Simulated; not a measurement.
# Be2Se2 at 5 levels of theory: results, times and hardware

Be2Se2 has 4 atoms, and is taken here as neutral and with spin multiplicity 1. A run at the PBE0-D4/def2-TZVP level (134 basis functions) took 1.4 s, on 4 threads of an Arm Neoverse V2, building on an earlier run.

Neighbour distances: Se–Se 2.47 Å, Be–Se 2.18 Å. Single points, run with an electronic-structure code. Settings: def2-TZVP (134 functions); no search from other starts; started from an earlier run. Hardware for each run: 4 threads of an Arm Neoverse V2.
- PBE-D4 (also forces): 1.2 s; energy −4831.80317 hartree, HOMO–LUMO gap 0.22 eV, dipole 0.57 D
- r²SCAN-D4: 2.8 s; energy −4832.52912 hartree, HOMO–LUMO gap 0.32 eV
- HF: 1.1 s; energy −4828.88973 hartree, HOMO–LUMO gap 4.43 eV
- PBE0-D4: 1.4 s; energy −4831.95123 hartree, HOMO–LUMO gap 1.54 eV
- r²SCANh-D4: 3.1 s; energy −4832.51895 hartree, HOMO–LUMO gap 0.83 eV

No ratio to PBE-D4 is drawn for r²SCAN-D4, PBE0-D4 or r²SCANh-D4, since the runs differ in settings.

The PBE0-D4 run was launched with `dft run in.yaml --threads 4 --pin off --events-out ev --progress --plain --max-ram 3916MiB`.

Times are wall-clock times, each measured once on a shared host, where other jobs can slow it. The program was a development build of December 2026, and later builds may differ in speed. Results belong to these settings; their convergence is not shown here.
